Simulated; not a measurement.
# What PBE and CCSD(T) cost for Si2NH9O

Si2NH9O has 13 atoms, and is taken here as neutral and with spin multiplicity 1. A run at the CCSD(T)/def2-TZVPP level (272 basis functions) took 83 s, on 8 threads of an Arm Neoverse V2.

Neighbour distances include: Si–Si 2.77 Å, Si–O 1.87 Å, Si–N 1.73 Å, Si–H 1.48 to 1.50 Å. The geometry comes from a search for a transition state. Single points, computed with an electronic-structure code. Each run used 8 threads of an Arm Neoverse V2.

| Method | Basis | Energy (hartree) | Correlation energy (hartree) | HOMO–LUMO gap (eV) | Wall time | Notes |
| --- | --- | --- | --- | --- | --- | --- |
| BLYP-D4 | def2-TZVPP (272 functions) | −714.38084 | – | – | 1.1 s |  |
| PBE-D4 | def2-TZVPP (272 functions) | −713.96663 | – | – | 1.1 s |  |
| B97M-V | def2-TZVPP (272 functions) | −714.23125 | – | – | 4.3 s |  |
| r²SCAN-D4 | def2-TZVPP (272 functions) | −714.29392 | – | – | 2.4 s |  |
| HF | STO-3G (37 functions) | −703.86837 | – | – | 0.10 s |  |
| B3LYP-D4 | def2-TZVPP (272 functions) | −714.48025 | – | – | 1.5 s |  |
| PBE0-D4 | def2-TZVPP (272 functions) | −714.02739 | – | 5.83 | 2.4 s |  |
| ωB97M-V | def2-TZVPP (272 functions) | −714.30145 | – | – | 4.6 s |  |
| B2PLYP | def2-TZVPP (272 functions) | −714.06747 | – | – | 3.0 s | 12 frozen orbitals |
| MP2 | def2-QZVPP (524 functions) | −713.27965 | −0.82149 | – | 48 s | 12 frozen orbitals |
| RPA@PBE | def2-TZVPP (272 functions) | −713.68296 | −1.31071 | – | 3.1 s | 12 frozen orbitals |
| CCSD(T) | def2-TZVPP (272 functions) | −713.27921 | −0.84600 | – | 83 s | 12 frozen orbitals |

On like hardware and at like settings, B2PLYP/def2-TZVPP took about 2.6 times as long as PBE-D4/def2-TZVPP, RPA@PBE/def2-TZVPP about 2.7 times and CCSD(T)/def2-TZVPP about 72 times. No ratio to PBE-D4/def2-TZVPP is drawn for MP2/def2-QZVPP, since the runs differ in settings.

The CCSD(T)/def2-TZVPP run was launched with `dft run in.yaml --threads 8 --pin off --events-out ev --progress --plain --max-ram 19148MiB`.

Times are wall-clock times, each measured once on a shared host, where other jobs can slow it. The program was a development build of December 2026, and later builds may differ in speed. Unless noted, its times include a search for a lower state from other starts. The results hold for the settings shown, and need not be converged.
